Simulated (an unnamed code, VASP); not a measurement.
# The cost of calculations on Sn33Te32

The system is a supercell of composition Sn33Te32 with a charge of +2 per cell. A run at the HSE06 level (65 atoms, 1×1×1 shifted k mesh) finished in 98 s in the unnamed code, on one NVIDIA GB300 GPU and 8 threads of an Arm Neoverse V2.

Cell: 65 atoms, edges of 12.569 Å, angles of 90°, 30.55 Å³ per atom. Single point with forces, populations and analysis of states, run with the unnamed code. Settings: plane waves to 420 eV with PAW; a 1×1×1 shifted k mesh; no spin polarisation; symmetry off. HSE06 took 98 s on one NVIDIA GB300 GPU and 8 threads of an Arm Neoverse V2. Result: largest force 0.117 eV/Å.

At one k point in this cell, the results of HSE06 may be off.

The cell is the same as above. Single point with forces and stress, computed with VASP 6.6.1. Settings: plane waves to 400 eV with PAW (Sn_d, Te); a 1×1×1 shifted k mesh; no spin polarisation; symmetry off; PBEsol. Result: largest force 0.031 eV/Å.

The HSE06 run was launched with `dft run in.yaml --threads 8 --pin off --max-ram 118750MiB --runs-dir r --events-out ev --progress --plain --backend cuda --devices 0,`.

Times are wall-clock times, each measured once on a shared host, where other jobs can slow it. Other jobs may have used the GPU too. The unnamed code was a development build of December 2026, and later builds may differ in speed. The results hold for the settings shown, and need not be converged.
